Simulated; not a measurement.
# The cost of calculations on C3HOSe

C3HOSe (SMILES O=C=C[C]=[Se]) has 6 atoms, and is taken here as neutral and with spin multiplicity 2. A run at the CCSD(T)/def2-SVP level (93 basis functions) took 81 s, on 2 threads of an Intel Xeon at 2.5 GHz (Skylake/Cascade Lake). Every run below took under five minutes.

Neighbour distances: C–Se 1.72 Å, C–O 1.16 Å, C–C 1.36 to 1.40 Å, C–H 1.10 Å. Single points, computed with an electronic-structure code. Settings: unrestricted. Each run used 2 threads of an Intel Xeon at 2.5 GHz (Skylake/Cascade Lake).

| Method | Basis | Energy (hartree) | Correlation energy (hartree) | Dipole (D) | Wall time | Notes |
| --- | --- | --- | --- | --- | --- | --- |
| PBE0 | def2-TZVPD (217 functions) | −2591.16968 | – | 2.22 | 31 s | also forces |
| MP2 | def2-TZVPP (186 functions) | −2589.79176 | −0.92578 | – | 98 s | 13 frozen orbitals |
| CCSD(T) | def2-SVP (93 functions) | −2589.16323 | −0.81887 | – | 81 s | 13 frozen orbitals |

No ratio to PBE0/def2-TZVPD is drawn for MP2/def2-TZVPP or CCSD(T)/def2-SVP, since the runs differ in settings.

Another geometry was used too. Neighbour distances: C–Se 1.72 Å, C–O 1.15 Å, C–C 1.32 to 1.40 Å, C–H 1.09 Å. Single point, computed with an electronic-structure code. Settings: def2-SVP (93 functions); unrestricted; no search from other starts. r²SCAN-D4 took 6.0 s on 2 threads of an Intel Xeon at 2.5 GHz (Skylake/Cascade Lake). Result: energy −2591.05376 hartree.

The CCSD(T)/def2-SVP run was launched with `dft run input.yaml --threads 2 --pin off --max-ram 4350MiB --events-out events.jsonl --progress --plain --runs-dir runs`.

Each time is the wall time of a single run on a shared host, where other jobs can slow it. The times of the program are those of a development build of December 2026. Unless noted, its times include a search for a lower state from other starts. The results hold for the settings shown, and need not be converged.
